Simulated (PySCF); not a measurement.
# C6H18NP2 at 2 levels of theory: results, times and hardware

C6H18NP2 (SMILES CP(C)(C)=N[P+](C)(C)C) has 27 atoms, and is taken here with a charge of +1 and with spin multiplicity 1. An NMR calculation at the PBE0/pcSseg-1 level (257 basis functions) needed 51 s in PySCF, on 1 thread of an AMD EPYC 9R14 (Zen 4). Every run below took under five minutes.

Neighbour distances: P–N 1.59 Å, C–P 1.80 to 1.81 Å, C–H 1.10 Å. NMR calculations, computed with PySCF 2.14.0 (with in-house routines). Settings: pcSseg-1 (257 functions); density fitting. Hardware for each run: 1 thread of an AMD EPYC 9R14 (Zen 4).

| Method | Mean C shielding (ppm) | Mean H shielding (ppm) | HOMO–LUMO gap (eV) | Wall time | Notes |
| --- | --- | --- | --- | --- | --- |
| CAM-B3LYP | 163.0 | 29.73 | 10.48 | 92 s |  |
| PBE0 | 165.9 | 29.63 | 8.44 | 51 s | continuum solvent, dichloromethane |

No ratio is drawn from the two times, since the runs differ in settings.

Each time is the wall time of a single run on a shared host, where other jobs can slow it. Results belong to these settings; their convergence is not shown here.
